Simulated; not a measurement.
CH3FOS at 11 levels of theory: results, times and hardware

CH3FOS has 7 atoms, and is taken here as neutral and with spin multiplicity 1. A run at the CCSD(T)/def2-TZVPP level (177 basis functions) took 39 s, on 2 threads of an Arm Neoverse V2.

Neighbour distances include: C–S 1.74 Å, C–O 1.21 Å, S–H 1.35 Å, F–H 0.95 Å. No bond of normal length joins CH2OS and HF, which come within 1.63 Å. Single points, run with an electronic-structure code. Each run used 2 threads of an Arm Neoverse V2.

Method     Basis                       Energy (hartree)  Correlation energy (hartree)  HOMO–LUMO gap (eV)  Wall time  Notes
LDA        def2-TZVPP (177 functions)  −610.37870        –                             –                   0.80 s
PBE-D4     def2-TZVPP (177 functions)  −612.89872        –                             –                   1.4 s
B97M-V     def2-TZVPP (177 functions)  −613.11973        –                             –                   6.0 s
r²SCAN-D4  def2-TZVPP (177 functions)  −613.15661        –                             –                   2.6 s
B3LYP-D4   def2-TZVPP (177 functions)  −613.31159        –                             –                   1.9 s
PBE0-D4    def2-TZVPP (177 functions)  −612.92414        –                             6.93                1.8 s
ωB97M-V    def2-TZVPP (177 functions)  −613.19311        –                             –                   6.0 s
PBE-QIDH   def2-TZVPP (177 functions)  −612.80454        –                             –                   3.3 s      8 frozen orbitals
MP2        def2-QZVPP (331 functions)  −612.48395        −0.91422                      –                   10 s       8 frozen orbitals
RPA@PBE    def2-TZVPP (177 functions)  −612.81446        −1.32184                      –                   3.0 s      8 frozen orbitals
CCSD(T)    def2-TZVPP (177 functions)  −612.44866        −0.89985                      –                   39 s       8 frozen orbitals

On like hardware and at like settings, PBE-QIDH/def2-TZVPP took about 2.5 times as long as PBE-D4/def2-TZVPP, RPA@PBE/def2-TZVPP about 2.3 times and CCSD(T)/def2-TZVPP about 29 times. No ratio to PBE-D4/def2-TZVPP is drawn for MP2/def2-QZVPP, since the runs differ in settings.

The CCSD(T)/def2-TZVPP run was launched with:
    dft run in.yaml --threads 2 --pin off --events-out ev --progress --plain --max-ram 4352MiB

Each time is the wall time of a single run on a host shared with other jobs, which makes it rough. The program was a development build of December 2026, and later builds may differ in speed. Unless noted, its times include a search for a lower state from other starts. The results hold for the settings shown, and need not be converged.
